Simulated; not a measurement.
# What PBE and MP2 cost for GeN2H4

GeN2H4 has 7 atoms, and is taken here with a charge of −1 and with spin multiplicity 2. A run at the MP2/def2-TZVP level (134 basis functions) finished in 4.5 s, on 1 thread of an Arm Neoverse V1. Every run below took under a minute.

Neighbour distances: Ge–N 1.97 to 1.99 Å, N–H 1.02 to 1.03 Å. Single points, computed with an electronic-structure code. Settings: def2-TZVP (134 functions); unrestricted. Each one ran with 1 thread of an Arm Neoverse V1.

| Method | Energy (hartree) | Correlation energy (hartree) | Wall time | Notes |
| --- | --- | --- | --- | --- |
| PBE | −2188.52130 | – | 6.3 s |  |
| r²SCAN | −2188.89711 | – | 12 s |  |
| HF | −2186.62567 | – | 3.6 s |  |
| B3LYP | −2189.01981 | – | 7.2 s |  |
| ωB97M-V | −2188.80380 | – | 28 s |  |
| MP2 | −2187.29470 | −0.66900 | 4.5 s | 11 frozen orbitals |

No ratio to PBE is drawn for the higher levels, because of searches for a lower state.

The MP2 run was launched with `dft run in.yaml --threads 1 --pin off --max-ram 3480MiB --events-out events.jsonl --progress --plain --runs-dir runs`.

Times are wall-clock times, each measured once on a shared host, where other jobs can slow it. The program was a development build of December 2026, and later builds may differ in speed. Unless noted, its times include a search for a lower state from other starts. The results hold for the settings shown, and need not be converged.
